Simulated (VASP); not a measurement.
# The cost of calculations on W3Al12Se6

The system is an interface cell of composition W3Al12Se6. A run at the r²SCAN level (21 atoms, 6×6×1 k mesh) took 59 min in VASP, with 1 MPI rank on an Intel Xeon.

Cell: 21 atoms, edges of 5.603, 5.603 and 24.835 Å, angles of 90°, 90° and 120°. Single point with forces and stress, run with VASP 6.6.1. Settings: plane waves to 400 eV with PAW (Al, Se, W_sv); a 9×9×1 k mesh; no spin polarisation. PBEsol-D3(BJ) took 23 min with 1 MPI rank on an AMD EPYC (Zen 5). Result: no gap, largest force 0.062 eV/Å.

Another structure of this composition: 21 atoms, edges of 5.739, 5.739 and 24.868 Å, angles of 90°, 90° and 120°. Single point with forces and stress, run with VASP 6.6.1. Settings: plane waves to 440 eV with PAW (Al, Se, W_sv); a 6×6×1 k mesh; no spin polarisation. r²SCAN took 59 min with 1 MPI rank on an Intel Xeon. Result: no gap, largest force 0.065 eV/Å.

The time of r²SCAN includes a first step with PBE, which took 16 min.

Each step of the r²SCAN run was launched with `mpirun -np 1 vasp_std > vasp.out`.

Each time is the wall time of a single run on a shared host, where other jobs can slow it. Results belong to these settings; their convergence is not shown here.
